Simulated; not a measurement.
# Timings for CH6OSSi2: LDA, CCSD(T) and more

CH6OSSi2 (SMILES CS[Si]O[SiH3]) has 11 atoms, and is taken here as neutral and with spin multiplicity 1. A run at the CCSD(T)/def2-TZVPP level (272 basis functions) took 1.7 min, on 4 threads of an Intel Xeon Platinum 8488C (Sapphire Rapids). Every run below took under five minutes.

Neighbour distances include: Si–S 2.14 Å, C–S 1.81 Å, Si–O 1.65 Å, Si–H 1.48 to 1.49 Å. Single points, run with an electronic-structure code. Hardware for each run: 4 threads of an Intel Xeon Platinum 8488C (Sapphire Rapids).

| Method | Basis | Energy (hartree) | Correlation energy (hartree) | HOMO–LUMO gap (eV) | Dipole (D) | Wall time | Notes |
| --- | --- | --- | --- | --- | --- | --- | --- |
| LDA | def2-TZVPP (272 functions) | −1089.65494 | – | 3.20 | – | 1.1 s |  |
| revPBE-D4 | def2-TZVPP (272 functions) | −1094.07133 | – | 3.25 | – | 1.6 s |  |
| B97M-V | def2-TZVPP (272 functions) | −1094.00712 | – | 3.64 | – | 6.0 s |  |
| r²SCAN-D4 | def2-TZVPP (272 functions) | −1094.13541 | – | 3.52 | 2.06 | 3.4 s | also forces |
| HSE06-D4 | def2-TZVPP (272 functions) | −1093.74201 | – | 4.31 | – | 3.1 s |  |
| PBE0-D4 | def2-TZVPP (272 functions) | −1093.76891 | – | 5.08 | – | 2.9 s |  |
| ωB97X-V | def2-TZVPP (272 functions) | −1094.08544 | – | 9.34 | – | 6.5 s |  |
| B2PLYP | def2-TZVPP (272 functions) | −1093.82489 | – | – | – | 4.9 s | 17 frozen orbitals |
| MP2 | def2-QZVPP (504 functions) | −1092.70030 | −0.87445 | – | – | 20 s | 17 frozen orbitals |
| RPA@PBE | def2-TZVPP (272 functions) | −1093.10826 | −1.38874 | – | – | 4.2 s | 17 frozen orbitals |
| CCSD(T) | def2-TZVPP (272 functions) | −1092.69505 | −0.90442 | – | – | 1.7 min | 17 frozen orbitals |

On like hardware and at like settings, B2PLYP/def2-TZVPP took about 4.2 times as long as LDA/def2-TZVPP, RPA@PBE/def2-TZVPP about 3.6 times and CCSD(T)/def2-TZVPP about 90 times. No ratio to LDA/def2-TZVPP is drawn for r²SCAN-D4/def2-TZVPP or MP2/def2-QZVPP, since the runs differ in settings.

The CCSD(T)/def2-TZVPP run was launched with `dft run in.yaml --threads 4 --pin off --events-out ev --progress --plain --max-ram 10444MiB`.

Times are wall-clock times, each measured once on a shared host, where other jobs can slow it. The program was a development build of December 2026, and later builds may differ in speed. Unless noted, its times include a search for a lower state from other starts. The results hold for the settings shown, and need not be converged.
